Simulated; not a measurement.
The cost of calculations on AlSiHS

AlSiHS has 4 atoms, and is taken here with a charge of +1 and with spin multiplicity 4, which need not be its ground state. A run at the CCSDT(Q)/cc-pVDZ level (59 basis functions) took 2.3 min, on 1 thread of an Arm Neoverse V1. Every run below took under five minutes.

Neighbour distances: Al–S 2.20 Å, Al–Si 2.35 Å, S–H 1.35 Å. Single points, run with an electronic-structure code. Hardware for each run: 1 thread of an Arm Neoverse V1.

Method         Basis                   Energy (hartree)  Correlation energy (hartree)  Wall time  Notes
BLYP           cc-pVDZ (59 functions)  −930.36688        –                             3.7 s      unrestricted
PBE            cc-pVDZ (59 functions)  −929.91317        –                             3.4 s      unrestricted
r²SCAN         cc-pVDZ (59 functions)  −930.28732        –                             8.5 s      unrestricted
HF             cc-pVDZ (59 functions)  −928.67746        –                             1.2 s      unrestricted
B3LYP          cc-pVDZ (59 functions)  −930.41417        –                             3.5 s      unrestricted
PBE0           cc-pVDZ (59 functions)  −929.99342        –                             3.3 s      unrestricted
ωB97M-V        cc-pVDZ (59 functions)  −930.30401        –                             17 s       unrestricted
PBE-QIDH       cc-pVDZ (59 functions)  −929.70406        –                             4.2 s      15 frozen orbitals; unrestricted
MP2            cc-pVDZ (59 functions)  −928.89483        −0.21902                      4.5 s      15 frozen orbitals; restricted open-shell
RPA@PBE        cc-pVDZ (59 functions)  −929.06674        −0.42057                      6.0 s      15 frozen orbitals; unrestricted
MRCISD+Q(5,5)  STO-3G (28 functions)   −918.23637        –                             0.81 s     frozen core; restricted open-shell; no search from other starts
CCSD(T)        cc-pVDZ (59 functions)  −928.94166        −0.26421                      9.0 s      15 frozen orbitals; unrestricted
CCSDT(Q)       cc-pVDZ (59 functions)  −928.94436        −0.26690                      2.3 min    15 frozen orbitals; unrestricted

No ratio to PBE/cc-pVDZ is drawn for the higher levels, because of different settings or searches for a lower state. CCSDT(Q)/cc-pVDZ lies 2.70 millihartree below CCSD(T)/cc-pVDZ.

The CCSDT(Q)/cc-pVDZ run was launched with:
    dft run in.yaml --threads 1 --pin off --events-out ev --progress --plain --max-ram 2393MiB

Times are wall-clock times, each measured once on a host shared with other jobs, which makes it rough. The times of the program are those of a development build of December 2026. Unless noted, its times include a search for a lower state from other starts. The results hold for the settings shown, and need not be converged.
